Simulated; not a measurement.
ReN2H8Cl6 at 3 levels of theory: results, times and hardware

The system is a crystal of composition ReN2H8Cl6. A run at the r²SCAN level (17 atoms, 5×5×5 k mesh) needed 67 s, on 1 thread of an Arm Neoverse V2. Every run below took under five minutes.

Cell: 17 atoms, space group Fm-3m, edges of 7.083 Å, angles of 60°, 14.78 Å³ per atom. Single points with forces, stress, populations and fields on a grid, run with an electronic-structure code. Settings: spin-polarised.

Method  Basis        k mesh  Gap (eV)  Pressure (GPa)  Largest force (eV/Å)  Net moment (μB)  Wall time  Hardware                    Notes
PBE     PAW, 420 eV  5×5×5   1.05      −0.1            0.129                 3.00             26 s       1 thread, Arm Neoverse V2   also field gradients
PBEsol  PAW, 420 eV  6×6×6   0.87      −1.9            0.385                 3.00             89 s       4 threads, Arm Neoverse N1  also Bader charges
r²SCAN  PAW, 500 eV  5×5×5   1.82      −1.8            0.464                 3.00             67 s       1 thread, Arm Neoverse V2   also field gradients

No ratio to PBE is drawn for r²SCAN, since the runs differ in settings.

The r²SCAN run was launched with:
    dft run input.yaml --threads 1 --pin off --max-ram 2560MiB --backend cpu --events-out ev --progress --plain --runs-dir out

Each time is the wall time of a single run on a shared host, where other jobs can slow it. The program was a development build of December 2026, and later builds may differ in speed. With spin, its times can include a search for a lower state. Gaps are read on the k mesh, which can miss the band edges. The results hold for the settings shown, and need not be converged.
